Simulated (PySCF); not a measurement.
# C4H12GeS at 2 levels of theory: results, times and hardware

C4H12GeS (SMILES CCCC[S][GeH3]) has 18 atoms, and is taken here as neutral and with spin multiplicity 1. An NMR calculation at the PBE0/pcSseg-1 level (193 basis functions) finished in 27 s in PySCF, on 1 thread of an Arm Neoverse V1. Every run below took under a minute.

Neighbour distances include: Ge–S 2.20 Å, C–S 1.84 Å, C–C 1.52 Å, Ge–H 1.49 to 1.51 Å. NMR calculations, computed with PySCF 2.14.0 (with in-house routines). Settings: pcSseg-1 (193 functions); density fitting. Each one ran with 1 thread of an Arm Neoverse V1.

| Method | Mean C shielding (ppm) | Mean H shielding (ppm) | HOMO–LUMO gap (eV) | Wall time | Notes |
| --- | --- | --- | --- | --- | --- |
| PBE0 | 158.2 | 29.42 | 7.16 | 27 s |  |
| X3LYP | 152.4 | 29.45 | 6.91 | 29 s | continuum solvent, dichloromethane |

No ratio is drawn from the two times, since the runs differ in settings.

Each time is the wall time of a single run on a shared host, where other jobs can slow it. Results belong to these settings; their convergence is not shown here.
